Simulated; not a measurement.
# How long does CCSD(T) take for C2H2Zn?

C2H2Zn has 5 atoms, and is taken here as neutral and with spin multiplicity 1. A run at the CCSD(T)/def2-TZVPP level (154 basis functions) took 15 s, on 2 threads of an Arm Neoverse V2. Every run below took under five minutes.

Neighbour distances: C–C 1.20 Å, C–H 1.06 Å. No bond of normal length joins C2H2 and Zn, which come within 3.81 Å. Single points, run with an electronic-structure code.

| Method | Basis | Energy (hartree) | Correlation energy (hartree) | HOMO–LUMO gap (eV) | Wall time | Hardware | Notes |
| --- | --- | --- | --- | --- | --- | --- | --- |
| LDA | def2-TZVPP (154 functions) | −1853.12052 | – | 4.57 | 0.65 s | 2 threads, Arm Neoverse V2 |  |
| BLYP-D4 | def2-TZVPP (154 functions) | −1856.83081 | – | 4.51 | 1.2 s | 2 threads, Arm Neoverse V2 |  |
| B97M-V | def2-TZVPP (154 functions) | −1856.39987 | – | 4.45 | 5.5 s | 2 threads, Arm Neoverse V2 |  |
| r²SCAN-D4 | def2-TZVPP (154 functions) | −1856.68226 | – | – | 1.7 s | 2 threads, Intel Xeon 6975P-C (Granite Rapids) |  |
| BHLYP-D4 | def2-TZVPP (154 functions) | −1856.67018 | – | 7.13 | 1.5 s | 2 threads, Arm Neoverse V2 |  |
| HSE06-D4 | def2-TZVPP (154 functions) | −1856.39733 | – | 5.09 | 1.5 s | 2 threads, Arm Neoverse V2 |  |
| PBE0-D4 | def2-TZVPP (154 functions) | −1856.40367 | – | 5.85 | 1.4 s | 2 threads, Arm Neoverse V2 |  |
| PBE-QIDH | def2-TZVPP (154 functions) | −1856.13595 | – | – | 2.5 s | 2 threads, Arm Neoverse V2 | 11 frozen orbitals |
| MP2 | def2-QZVPP (274 functions) | −1855.55615 | −0.85495 | – | 6.0 s | 2 threads, Arm Neoverse V2 | 11 frozen orbitals |
| RPA@PBE | def2-TZVPP (154 functions) | −1855.72914 | −1.11893 | – | 2.5 s | 2 threads, Arm Neoverse V2 | 11 frozen orbitals |
| CCSD(T) | def2-TZVPP (154 functions) | −1855.45923 | −0.80144 | – | 15 s | 2 threads, Arm Neoverse V2 | 11 frozen orbitals |

With matching settings and hardware, PBE-QIDH/def2-TZVPP took about 2.0 times as long as BLYP-D4/def2-TZVPP, RPA@PBE/def2-TZVPP about 2.1 times and CCSD(T)/def2-TZVPP about 13 times. No ratio to BLYP-D4/def2-TZVPP is drawn for r²SCAN-D4/def2-TZVPP or MP2/def2-QZVPP, since the runs differ in hardware or settings.

Neighbour distances at the start: C–C 1.22 Å, C–H 1.08 Å. No bond of normal length joins C2H2 and Zn, which come within 3.34 Å. Geometry optimisations, run with an electronic-structure code. Settings: def2-TZVP (122 functions).

| Method | Energy (hartree) | Correlation energy (hartree) | Dipole (D) | Wall time | Hardware |
| --- | --- | --- | --- | --- | --- |
| HF | −1854.65947 | – | 0.06 | 54 s | 1 thread, Arm Neoverse V2 |
| PBE0-D4 | −1856.40281 | – | 0.36 | 24 s | 2 threads, Arm Neoverse V2 |
| MP2 | −1855.61636 | −0.96018 | – | 1.8 min | 1 thread, Arm Neoverse V2 |

No ratio to HF is drawn for PBE0-D4 or MP2, because of different hardware or settings or possibly different numbers of steps.

The CCSD(T)/def2-TZVPP run was launched with `dft run in.yaml --threads 2 --pin off --events-out ev --progress --plain --max-ram 4352MiB`.

Times are wall-clock times, each measured once on a shared host, where other jobs can slow it. The program was a development build of December 2026, and later builds may differ in speed. Unless noted, its times include a search for a lower state from other starts. The results hold for the settings shown, and need not be converged.
